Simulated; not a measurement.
# WH3SO3Cl at 2 levels of theory: results, times and hardware

WH3SO3Cl has 9 atoms, and is taken here with a charge of +1 and with spin multiplicity 2. A run at the ωB97M-V/def2-SVPD level (182 basis functions) needed 63 s, on 4 threads of an Intel Xeon Platinum 8488C (Sapphire Rapids). Every run below took under five minutes.

Neighbour distances: W–Cl 2.41 Å, W–S 2.11 Å, W–O 1.87 to 1.88 Å, O–H 0.96 Å. Single points, computed with an electronic-structure code. Settings: core potential. Each run used 4 threads of an Intel Xeon Platinum 8488C (Sapphire Rapids).

| Method | Basis | Energy (hartree) | Wall time | Notes |
| --- | --- | --- | --- | --- |
| revPBE | def2-TZVP (225 functions) | −1152.82154 | 28 s | restricted open-shell; also forces |
| ωB97M-V | def2-SVPD (182 functions) | −1152.17466 | 63 s | unrestricted |

No cost ratio is given, since the runs differ in settings.

The ωB97M-V/def2-SVPD run was launched with `dft run in.yaml --threads 4 --pin off --events-out ev --progress --plain --max-ram 11315MiB`.

Times are wall-clock times, each measured once on a shared host, where other jobs can slow it. The times of the program are those of a development build of December 2026. Unless noted, its times include a search for a lower state from other starts. Results belong to these settings; their convergence is not shown here.
